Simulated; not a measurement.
Li6WO6: results and run times by method

The system is a crystal of composition Li6WO6. A run at the r²SCAN level (13 atoms, 5×5×5 k mesh) took 15 s, on 1 thread of an Intel Xeon Platinum 8488C (Sapphire Rapids). Every run below took under a minute.

Cell: 13 atoms, space group R-3, edges of 5.579 Å, angles of 61.2°, 9.70 Å³ per atom. Single points with forces, stress, populations and field gradients, run with an electronic-structure code. Settings: a 5×5×5 k mesh; no spin polarisation.

Method  Basis        Gap (eV)  Pressure (GPa)  Largest force (eV/Å)  Wall time  Hardware
PBE     PAW, 420 eV  3.42      3.1             0.020                 11 s       1 thread, Arm Neoverse V2
r²SCAN  PAW, 500 eV  3.76      −1.0            0.383                 15 s       1 thread, Intel Xeon Platinum 8488C (Sapphire Rapids)

No ratio is drawn from the two times, since the runs differ in hardware and settings.

The r²SCAN run was launched with:
    dft run input.yaml --threads 1 --pin off --max-ram 3072MiB --backend cpu --events-out ev --progress --plain --runs-dir out

Each time is the wall time of a single run on a host shared with other jobs, which makes it rough. The times of the program are those of a development build of December 2026. Gaps are read on the k mesh, which can miss the band edges. The results hold for the settings shown, and need not be converged.
